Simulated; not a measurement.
# How long does r²SCAN take for KMoN2H8F6?

The system is a crystal of composition KMoN2H8F6. A run at the r²SCAN level (18 atoms, 5×5×5 k mesh) needed 41 s, on 1 thread of an Intel Xeon Platinum 8488C (Sapphire Rapids). Every run below took under a minute.

Cell: 18 atoms, space group Fm-3m, edges of 6.597 Å, angles of 60°, 11.28 Å³ per atom. Single points with forces, stress, populations and field gradients, computed with an electronic-structure code. Settings: a 5×5×5 k mesh; spin-polarised. Each one ran with 1 thread of an Intel Xeon Platinum 8488C (Sapphire Rapids).
- PBE (plane waves to 420 eV with PAW): 18 s; gap 1.48 eV, pressure −1.8 GPa, largest force 0.467 eV/Å, net moment 3.00 μB
- r²SCAN (plane waves to 500 eV with PAW): 41 s; gap 2.21 eV, pressure −4.4 GPa, largest force 0.610 eV/Å, net moment 3.00 μB

No cost ratio is given, since the runs differ in settings.

The r²SCAN run was launched with `dft run input.yaml --threads 1 --pin off --max-ram 2560MiB --backend cpu --events-out ev --progress --plain --runs-dir out`.

Each time is the wall time of a single run on a shared host, where other jobs can slow it. The program was a development build of December 2026, and later builds may differ in speed. With spin, its times can include a search for a lower state. Gaps are read on the k mesh, which can miss the band edges. Results belong to these settings; their convergence is not shown here.
